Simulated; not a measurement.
# What PBE and B2PLYP cost for FeF4

FeF4 (SMILES [F][Fe]([F])([F])[F]) has 5 atoms, and is taken here as neutral and with spin multiplicity 3, which need not be its ground state. A geometry optimisation at the B2PLYP/x2c-TZVPPall level (188 basis functions) finished in 7.9 min, on 4 threads of an Arm Neoverse V1. Every run below took under ten minutes.

Neighbour distances at the start: Fe–F 1.72 to 1.74 Å. Geometry optimisations, computed with an electronic-structure code. Settings: x2c-TZVPPall (188 functions); unrestricted.

| Method | Energy (hartree) | Dipole (D) | Wall time | Hardware | Notes |
| --- | --- | --- | --- | --- | --- |
| PBE | −1672.05513 | 0.57 | 81 s | 4 threads, Arm Neoverse V2 |  |
| r²SCAN | −1672.45590 | 0.75 | 3.6 min | 4 threads, Arm Neoverse V2 |  |
| HF | −1669.59351 | 1.34 | 9.3 min | 4 threads, Arm Neoverse V2 |  |
| B3LYP | −1672.63593 | 0.95 | 3.6 min | 4 threads, Arm Neoverse V2 |  |
| BHLYP | −1672.34894 | 1.28 | 4.3 min | 4 threads, Arm Neoverse V2 |  |
| PBE0 | −1671.98314 | 0.92 | 3.9 min | 4 threads, Arm Neoverse V2 |  |
| B2PLYP | −1672.20434 | – | 7.9 min | 4 threads, Arm Neoverse V1 | 9 frozen orbitals |

No ratio to PBE is drawn for the higher levels, because of different hardware or possibly different numbers of steps. ⟨S²⟩ of the unrestricted determinant reaches 3.75, against 2.00 for a pure spin state.

The B2PLYP run was launched with `dft run input.yaml --threads 4 --pin off --max-ram 8192MiB --backend cpu --events-out ev --progress --plain --runs-dir out`.

Times are wall-clock times, each measured once on a shared host, where other jobs can slow it. The program was a development build of December 2026, and later builds may differ in speed. Unless noted, its times include a search for a lower state from other starts. The results hold for the settings shown, and need not be converged.
